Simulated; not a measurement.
# Sc3PbC at 3 levels of theory: results, times and hardware

The system is a crystal of composition Sc3PbC. A relaxation of cell and atoms at the r²SCAN level (5 atoms, 8×8×8 k mesh) finished in 63 s, on 1 thread of an Arm Neoverse V2. Every run below took under five minutes.

Starting cell: 5 atoms, space group Pm-3m, edges of 4.554 Å, angles of 90°, 18.89 Å³ per atom. Relaxations of cell and atoms, run with an electronic-structure code. Settings: no spin polarisation.

| Method | Basis | k mesh | Relaxed volume (Å³/atom) | Gap (eV) | Wall time | Hardware |
| --- | --- | --- | --- | --- | --- | --- |
| PBE | PAW, 420 eV | 8×8×8 | 18.96 | none | 24 s | 1 thread, Arm Neoverse V1 |
| PBEsol | PAW, 420 eV | 6×6×6 | 18.31 | none | 8.2 s | 2 threads, Arm Neoverse V2 |
| r²SCAN | PAW, 500 eV | 8×8×8 | 18.79 | none | 63 s | 1 thread, Arm Neoverse V2 |

No ratio to PBE is drawn for r²SCAN, since the runs differ in hardware and settings.

The r²SCAN run was launched with `dft run input.yaml --threads 1 --pin off --max-ram 2560MiB --backend cpu --events-out ev --progress --plain --runs-dir out`.

Times are wall-clock times, each measured once on a host shared with other jobs, which makes it rough. The times of the program are those of a development build of December 2026. The results hold for the settings shown, and need not be converged.
